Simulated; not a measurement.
The cost of calculations on CH5B2NO

CH5B2NO (SMILES BBC(=N)O) has 10 atoms, and is taken here as neutral and with spin multiplicity 1. A run at the CCSD(T)/def2-TZVPP level (225 basis functions) needed 2.0 min, on 2 threads of an Arm Neoverse V2.

Neighbour distances include: C–O 1.35 Å, C–N 1.26 Å, B–C 1.57 Å, B–B 1.64 Å. Single points, run with an electronic-structure code. Hardware for each run: 2 threads of an Arm Neoverse V2.

Method      Basis                       Energy (hartree)  Correlation energy (hartree)  HOMO–LUMO gap (eV)  Dipole (D)  Wall time  Notes
LDA         def2-TZVPP (225 functions)  −218.87313        –                             3.57                –           1.4 s
revPBE-D4   def2-TZVPP (225 functions)  −220.76436        –                             3.78                –           2.4 s
B97M-V      def2-TZVPP (225 functions)  −220.80013        –                             4.44                –           11 s
r²SCAN-D4   def2-TZVPP (225 functions)  −220.68144        –                             4.39                1.99        4.5 s      also forces
HSE06-D4    def2-TZVPP (225 functions)  −220.53299        –                             5.39                –           3.0 s
PBE0-D4     def2-TZVPP (225 functions)  −220.54554        –                             6.18                –           2.8 s
r²SCANh-D4  def2-TZVPP (225 functions)  −220.66958        –                             5.28                –           4.7 s
B2PLYP      def2-TZVPP (225 functions)  −220.62822        –                             –                   –           6.0 s      5 frozen orbitals
MP2         def2-QZVPP (435 functions)  −220.33944        −0.84178                      –                   –           22 s       5 frozen orbitals
RPA@PBE     def2-TZVPP (225 functions)  −220.73054        −1.30083                      –                   –           7.0 s      5 frozen orbitals
CCSD(T)     def2-TZVPP (225 functions)  −220.34413        −0.85651                      –                   –           2.0 min    5 frozen orbitals

At the same numerical settings on the same kind of machine, B2PLYP/def2-TZVPP took about 4.5 times as long as LDA/def2-TZVPP, RPA@PBE/def2-TZVPP about 5.2 times and CCSD(T)/def2-TZVPP about 88 times. No ratio to LDA/def2-TZVPP is drawn for r²SCAN-D4/def2-TZVPP or MP2/def2-QZVPP, since the runs differ in settings.

The CCSD(T)/def2-TZVPP run was launched with:
    dft run in.yaml --threads 2 --pin off --events-out ev --progress --plain --max-ram 4352MiB

Each time is the wall time of a single run on a host shared with other jobs, which makes it rough. The program was a development build of December 2026, and later builds may differ in speed. Unless noted, its times include a search for a lower state from other starts. Results belong to these settings; their convergence is not shown here.
